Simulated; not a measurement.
# The cost of calculations on C2H3F3O2

C2H3F3O2 has 10 atoms, and is taken here as neutral and with spin multiplicity 1. A run at the PBE0-D4/def2-SVPD level (179 basis functions) finished in 13 s, on 4 threads of an AMD EPYC (Zen 3). Every run below took under five minutes.

Neighbour distances include: C–F 1.32 to 1.34 Å, C–O 1.19 Å, C–C 1.54 Å, O–H 0.96 Å. No bond of normal length joins C2HF3O and H2O, which come within 2.68 Å. Single points, run with an electronic-structure code. Hardware for each run: 4 threads of an AMD EPYC (Zen 3).

| Method | Basis | Energy (hartree) | Wall time | Notes |
| --- | --- | --- | --- | --- |
| LDA | def2-TZVPPD | −524.55251 | 14 s |  |
| PBE-D4 | def2-TZVPPD | −527.69812 | 19 s |  |
| r²SCAN-D4 | def2-TZVPPD | −527.98562 | 30 s |  |
| B3LYP-D4 | def2-TZVPPD | −528.23190 | 30 s |  |
| PBE0-D4 | def2-SVPD (179 functions) | −527.09471 | 13 s |  |
| ωB97M-V | def2-TZVPPD | −528.08483 | 58 s |  |
| B2PLYP | def2-TZVPPD | −527.90756 | 65 s | 7 frozen orbitals |

No ratio to PBE-D4/def2-TZVPPD is drawn for the higher levels, because of different settings or possibly different loads on the hosts.

The PBE0-D4/def2-SVPD run was launched with `dft run input.yaml --threads 4 --pin off --max-ram 10240MiB --backend cpu --events-out ev --progress --plain --runs-dir out`.

Times are wall-clock times, each measured once on a host shared with other jobs, which makes it rough. The program was a development build of December 2026, and later builds may differ in speed. Unless noted, its times include a search for a lower state from other starts. Results belong to these settings; their convergence is not shown here.
